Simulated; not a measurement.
# How long does CCSD(T) take for HfH2SF4?

HfH2SF4 has 8 atoms, and is taken here as neutral and with spin multiplicity 1. A run at the CCSD(T)/def2-TZVPP level (250 basis functions) took 3.3 min, on 8 threads of an Arm Neoverse V2. Every run below took under five minutes.

Neighbour distances: Hf–S 2.65 Å, Hf–F 1.89 to 2.18 Å, Hf–H 2.38 Å, S–H 1.35 to 1.66 Å. The geometry comes from a search for a transition state. Single points, run with an electronic-structure code. Settings: core potential. Hardware for each run: 8 threads of an Arm Neoverse V2.

| Method | Basis | Energy (hartree) | Correlation energy (hartree) | HOMO–LUMO gap (eV) | Wall time | Notes |
| --- | --- | --- | --- | --- | --- | --- |
| BLYP-D4 | def2-TZVPP (250 functions) | −847.28464 | – | – | 1.4 s |  |
| PBE-D4 | def2-TZVPP (250 functions) | −846.80095 | – | – | 1.3 s |  |
| B97M-V | def2-TZVPP (250 functions) | −847.07796 | – | – | 5.5 s |  |
| r²SCAN-D4 | def2-TZVPP (250 functions) | −847.16077 | – | – | 2.9 s |  |
| B3LYP-D4 | def2-TZVPP (250 functions) | −847.36285 | – | – | 1.7 s |  |
| PBE0-D4 | def2-TZVPP (250 functions) | −846.78687 | – | 7.83 | 1.9 s |  |
| ωB97M-V | def2-TZVPP (250 functions) | −847.11945 | – | – | 5.5 s |  |
| B2PLYP | def2-TZVPP (250 functions) | −846.88205 | – | – | 3.3 s | 9 frozen orbitals |
| MP2 | def2-QZVPP (439 functions) | −846.17219 | −1.69987 | – | 9.0 s | 9 frozen orbitals |
| RPA@PBE | def2-TZVPP (250 functions) | −846.64363 | −2.30766 | – | 3.8 s | 9 frozen orbitals |
| CCSD(T) | def2-TZVPP (250 functions) | −846.03942 | −1.59754 | – | 3.3 min | 9 frozen orbitals |

At the same numerical settings on the same kind of machine, B2PLYP/def2-TZVPP took about 2.5 times as long as PBE-D4/def2-TZVPP, RPA@PBE/def2-TZVPP about 2.9 times and CCSD(T)/def2-TZVPP about 150 times. No ratio to PBE-D4/def2-TZVPP is drawn for MP2/def2-QZVPP, since the runs differ in settings.

The CCSD(T)/def2-TZVPP run was launched with `dft run in.yaml --threads 8 --pin off --events-out ev --progress --plain --max-ram 19148MiB`.

Each time is the wall time of a single run on a shared host, where other jobs can slow it. The program was a development build of December 2026, and later builds may differ in speed. Unless noted, its times include a search for a lower state from other starts. The results hold for the settings shown, and need not be converged.
